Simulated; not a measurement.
# The cost of calculations on CH4FI

CH4FI (SMILES CI.F) has 7 atoms, and is taken here as neutral and with spin multiplicity 1. A run at the CCSD(T)/def2-TZVPPD level (204 basis functions) finished in 20 s, on 4 threads of an AMD EPYC 9R45 (Zen 5).

Neighbour distances: C–I 2.13 Å, F–H 0.93 Å, C–H 1.09 Å. No bond of normal length joins HF and CH3I, which come within 2.54 Å. Single points, run with an electronic-structure code. Settings: core potential. Hardware for each run: 4 threads of an AMD EPYC 9R45 (Zen 5).

| Method | Basis | Energy (hartree) | Correlation energy (hartree) | HOMO–LUMO gap (eV) | Wall time | Notes |
| --- | --- | --- | --- | --- | --- | --- |
| PBE-D4 | def2-TZVPPD (204 functions) | −437.96974 | – | – | 0.50 s |  |
| revPBE-D4 | def2-TZVPPD (204 functions) | −438.14072 | – | – | 0.55 s |  |
| B97M-V | def2-TZVPPD (204 functions) | −438.07792 | – | – | 1.6 s |  |
| r²SCAN-D4 | def2-TZVPPD (204 functions) | −438.17953 | – | – | 0.75 s |  |
| HSE06-D4 | def2-TZVPPD (204 functions) | −437.99324 | – | – | 0.75 s |  |
| PBE0-D4 | def2-TZVPPD (204 functions) | −438.00175 | – | 6.50 | 0.65 s |  |
| ωB97M-V | def2-TZVPPD (204 functions) | −438.05686 | – | – | 1.9 s |  |
| B2PLYP | def2-TZVPPD (204 functions) | −437.87437 | – | – | 1.3 s | 6 frozen orbitals |
| MP2 | def2-QZVPPD (352 functions) | −437.53248 | −1.16724 | – | 3.0 s | 6 frozen orbitals |
| CCSD(T) | def2-TZVPPD (204 functions) | −437.33392 | −0.97578 | – | 20 s | 6 frozen orbitals |

At the same numerical settings on the same kind of machine, ωB97M-V/def2-TZVPPD took about 1.1 times as long as B97M-V/def2-TZVPPD, B2PLYP/def2-TZVPPD about 0.79 times and CCSD(T)/def2-TZVPPD about 12 times. A ratio under one can come from fewer iterations or a quieter host. No ratio to B97M-V/def2-TZVPPD is drawn for HSE06-D4/def2-TZVPPD, PBE0-D4/def2-TZVPPD or MP2/def2-QZVPPD, because of different settings or a very short run.

The CCSD(T)/def2-TZVPPD run was launched with `dft run in.yaml --threads 4 --pin off --events-out ev --progress --plain --max-ram 9574MiB`.

Times are wall-clock times, each measured once on a shared host, where other jobs can slow it. The program was a development build of December 2026, and later builds may differ in speed. Unless noted, its times include a search for a lower state from other starts. The results hold for the settings shown, and need not be converged.
